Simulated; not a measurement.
# CH6O4Ti: results and run times by method

CH6O4Ti has 12 atoms, and is taken here as neutral and with spin multiplicity 1. A run at the r²SCAN-D4/def2-SVP level (131 basis functions) took 3.6 s, on 2 threads of an Arm Neoverse V2.

Neighbour distances include: Ti–O 1.73 to 1.74 Å, Ti–C 2.76 Å, C–O 1.40 Å, O–H 0.96 Å. Single points, computed with an electronic-structure code. Hardware for each run: 2 threads of an Arm Neoverse V2.

| Method | Basis | Energy (hartree) | HOMO–LUMO gap (eV) | Wall time | Notes |
| --- | --- | --- | --- | --- | --- |
| r²SCAN-D4 | def2-SVP (131 functions) | −1191.72005 | 5.30 | 3.6 s | no search from other starts |
| HF | STO-3G (49 functions) | −1176.38584 | – | 0.78 s |  |

No ratio is drawn from the two times, since the runs differ in settings.

The r²SCAN-D4/def2-SVP run was launched with `dft run input.yaml --threads 2 --pin off --max-ram 6090MiB --events-out events.jsonl --progress --plain --runs-dir runs`.

Times are wall-clock times, each measured once on a shared host, where other jobs can slow it. The program was a development build of December 2026, and later builds may differ in speed. Unless noted, its times include a search for a lower state from other starts. Results belong to these settings; their convergence is not shown here.
